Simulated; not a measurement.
# AlHClF at 2 levels of theory: results, times and hardware

AlHClF has 4 atoms, and is taken here as neutral and with spin multiplicity 1. A geometry optimisation at the PBE0-D4/6-31G* level (55 basis functions) took 44 s, on 1 thread of an Arm Neoverse V2. Every run below took under a minute.

Neighbour distances at the start: Al–F 1.66 Å, Cl–H 1.33 Å. No bond of normal length joins AlF and HCl, which come within 2.76 Å. Geometry optimisation, run with an electronic-structure code. Settings: 6-31G* (55 functions). PBE0-D4 took 44 s on 1 thread of an Arm Neoverse V2. Result: energy −802.73122 hartree, dipole 2.16 D.

Neighbour distances at the start: Al–F 1.67 Å, Cl–H 1.33 Å. No bond of normal length joins AlF and HCl, which come within 2.76 Å. Geometry optimisation, computed with an electronic-structure code. Settings: 6-31G* (55 functions). B3LYP-D4 took 43 s on 1 thread of an Arm Neoverse V2. Result: energy −803.13570 hartree, dipole 1.91 D.

The PBE0-D4 run was launched with `dft run input.yaml --threads 1 --pin off --max-ram 2048MiB --backend cpu --events-out ev --progress --plain --runs-dir out`.

Each time is the wall time of a single run on a shared host, where other jobs can slow it. The times of the program are those of a development build of December 2026. Unless noted, its times include a search for a lower state from other starts. Results belong to these settings; their convergence is not shown here.
